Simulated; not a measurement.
# CdAl47N48: results and run times by method

The system is a supercell of composition CdAl47N48 with a charge of +1 per cell. A run at the HSE06 level (96 atoms, 1×1×1 shifted k mesh) needed 6.5 min, on 8 threads of an Intel Xeon Platinum 8375C (Ice Lake), building on an earlier run. Every run below took under ten minutes.

Cell: 96 atoms, edges of 10.842, 10.842 and 10.035 Å, angles of 90°, 90° and 120°, 10.64 Å³ per atom. Single points with forces, computed with an electronic-structure code. Settings: no spin polarisation. Hardware for each run: 8 threads of an Intel Xeon Platinum 8375C (Ice Lake).
- PBE (plane waves to 420 eV with PAW (an earlier set); 2×2×2 shifted mesh; started from an earlier run; also populations and analysis of states): 30 s; gap 0.01 eV, largest force 0.156 eV/Å
- r²SCAN (plane waves to 500 eV with PAW (an earlier set); 1×1×1 shifted mesh): 22 s; gap 0.02 eV, largest force 0.087 eV/Å
- HSE06 (plane waves to 420 eV with PAW (an earlier set); 1×1×1 shifted mesh; started from an earlier run; also populations and analysis of states): 6.5 min; gap 0.34 eV, largest force 0.298 eV/Å

No ratio to PBE is drawn for r²SCAN or HSE06, since the runs differ in settings. At one k point in this cell, the results of HSE06 may be off.

The HSE06 run was launched with `dft run input.yaml --threads 8 --pin off --max-ram 19783MiB --backend cpu --events-out ev --progress --plain --runs-dir out`.

Each time is the wall time of a single run on a host shared with other jobs, which makes it rough. The times of the program are those of a development build of December 2026. Gaps lie between the cell's highest filled and lowest empty level on the k mesh. The results hold for the settings shown, and need not be converged.
